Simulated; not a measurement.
# The cost of calculations on Si3N2H10

Si3N2H10 (SMILES N[SiH2][SiH](N)[SiH3]) has 15 atoms, and is taken here as neutral and with spin multiplicity 1. A run at the CCSD(T)/def2-SVP level (132 basis functions) finished in 20 s, on 2 threads of an Arm Neoverse V1. Every run below took under a minute.

Neighbour distances: Si–Si 2.35 Å, Si–N 1.75 to 1.77 Å, Si–H 1.51 to 1.52 Å, N–H 1.02 to 1.03 Å. Single points, run with an electronic-structure code. Each one ran with 2 threads of an Arm Neoverse V1.

| Method | Basis | Energy (hartree) | Correlation energy (hartree) | Wall time | Notes |
| --- | --- | --- | --- | --- | --- |
| MP2 | def2-TZVPP (328 functions) | −982.45588 | −0.81224 | 13 s | 17 frozen orbitals |
| CCSD(T) | def2-SVP (132 functions) | −981.93881 | −0.74433 | 20 s | 17 frozen orbitals |

No cost ratio is given, since the runs differ in settings.

Another geometry was used too. Neighbour distances: Si–Si 2.31 to 2.32 Å, Si–N 1.73 to 1.74 Å, Si–H 1.47 to 1.49 Å, N–H 1.01 Å. Single point, run with an electronic-structure code. Settings: def2-SVP (132 functions); no search from other starts. r²SCAN-D4 took 3.3 s on 2 threads of an Arm Neoverse V1. Result: energy −983.52277 hartree, HOMO–LUMO gap 4.59 eV.

The CCSD(T)/def2-SVP run was launched with `dft run input.yaml --threads 2 --pin off --max-ram 5220MiB --events-out events.jsonl --progress --plain --runs-dir runs`.

Each time is the wall time of a single run on a shared host, where other jobs can slow it. The program was a development build of December 2026, and later builds may differ in speed. Unless noted, its times include a search for a lower state from other starts. Results belong to these settings; their convergence is not shown here.
